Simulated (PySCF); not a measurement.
# GeSi2H8SeO: results and run times by method

GeSi2H8SeO (SMILES [SiH3][Se][SiH2][O][GeH3]) has 13 atoms, and is taken here as neutral and with spin multiplicity 1. An NMR calculation at the PBE0/pcSseg-2 level (360 basis functions) took 84 s in PySCF, on 1 thread of an Arm Neoverse V1. Every run below took under five minutes.

Neighbour distances include: Si–Se 2.29 Å, Ge–O 1.79 Å, Si–O 1.65 Å, Ge–H 1.53 to 1.54 Å. TDDFT calculation with polarisability, run with PySCF 2.14.0 (with in-house routines). Settings: def2-SVPD (214 functions); density fitting; continuum solvent, dimethylsulfoxide. CAM-B3LYP (6 singlets) took 44 s on 1 thread of an Arm Neoverse V1. Result: lowest singlet excitation 5.63 eV, HOMO–LUMO gap 8.91 eV.

The geometry is the same as above. NMR calculation, computed with PySCF 2.14.0 (with in-house routines). Settings: pcSseg-2 (360 functions); density fitting. PBE0 took 84 s on 1 thread of an Arm Neoverse V1. Result: mean H shielding 26.08 ppm, HOMO–LUMO gap 6.58 eV.

Each time is the wall time of a single run on a host shared with other jobs, which makes it rough. Results belong to these settings; their convergence is not shown here.
